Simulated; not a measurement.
# Timings for C2HNO: PBE, CCSD(T) and more

C2HNO has 5 atoms, and is taken here with a charge of +1 and with spin multiplicity 2. A run at the CCSD(T)/def2-TZVPP level (138 basis functions) finished in 56 s, on 2 threads of an Arm Neoverse V2. Every run below took under a minute.

Neighbour distances: C–O 1.19 Å, C–N 1.15 Å, C–C 1.47 Å, C–H 1.10 Å. Single points, computed with an electronic-structure code. Settings: unrestricted. Each run used 2 threads of an Arm Neoverse V2.

| Method | Basis | Energy (hartree) | Correlation energy (hartree) | Wall time | Notes |
| --- | --- | --- | --- | --- | --- |
| PBE-D4 | def2-TZVPP (138 functions) | −206.16834 | – | 2.6 s |  |
| r²SCAN-D4 | def2-TZVPP (138 functions) | −206.28218 | – | 6.0 s |  |
| B3LYP-D4 | def2-TZVPP (138 functions) | −206.39209 | – | 2.3 s |  |
| PBE0-D4 | def2-TZVPP (138 functions) | −206.15158 | – | 2.3 s |  |
| ωB97M-V | def2-TZVPP (138 functions) | −206.32711 | – | 7.5 s |  |
| B2PLYP | def2-TZVPP (138 functions) | −206.23818 | – | 3.9 s | 4 frozen orbitals |
| MP2 | def2-QZVPP (258 functions) | −205.96862 | −0.67306 | 22 s | 4 frozen orbitals |
| CCSD(T) | def2-TZVPP (138 functions) | −205.98833 | −0.70134 | 56 s | 4 frozen orbitals |

No ratio to PBE-D4/def2-TZVPP is drawn for the higher levels, because of different settings or searches for a lower state. ⟨S²⟩ of the unrestricted determinant reaches 1.02, against 0.75 for a pure spin state. The T1 diagnostic reaches 0.049, so coupled cluster is less dependable here than usual.

The CCSD(T)/def2-TZVPP run was launched with `dft run in.yaml --threads 2 --pin off --events-out ev --progress --plain --max-ram 4352MiB`.

Times are wall-clock times, each measured once on a host shared with other jobs, which makes it rough. The program was a development build of December 2026, and later builds may differ in speed. Unless noted, its times include a search for a lower state from other starts. Results belong to these settings; their convergence is not shown here.
